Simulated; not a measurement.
# MgBe30S32: results and run times by method

The system is a supercell of composition MgBe30S32 with a charge of +1 per cell. A run at the HSE06 level (63 atoms, 1×1×1 shifted k mesh) took 6.1 min, on 7 threads of an Arm Neoverse V2. Every run below took under ten minutes.

Cell: 63 atoms, edges of 9.676 Å, angles of 90°, 14.38 Å³ per atom. Single points with forces, populations and analysis of states, computed with an electronic-structure code. Settings: a 1×1×1 shifted k mesh; spin-polarised; symmetry off. Each one ran with 7 threads of an Arm Neoverse V2.

| Method | Basis | Gap (eV) | Largest force (eV/Å) | Net moment (μB) | Wall time |
| --- | --- | --- | --- | --- | --- |
| r²SCAN | PAW, 500 eV | 0.26 | 0.188 | 1.00 | 99 s |
| HSE06 | PAW, 420 eV | – | 0.285 | – | 6.1 min |

No ratio is drawn from the two times, since the runs differ in settings. At one k point in this cell, the results of HSE06 may be off.

The HSE06 run was launched with `dft run in.yaml --threads 7 --pin off --max-ram 13300MiB --runs-dir r --events-out ev --progress --plain`.

Times are wall-clock times, each measured once on a shared host, where other jobs can slow it. The times of the program are those of a development build of December 2026. With spin, its times can include a search for a lower state. Gaps lie between the cell's highest filled and lowest empty level on the k mesh. Some runs may not have reached the lowest state. The results hold for the settings shown, and need not be converged.
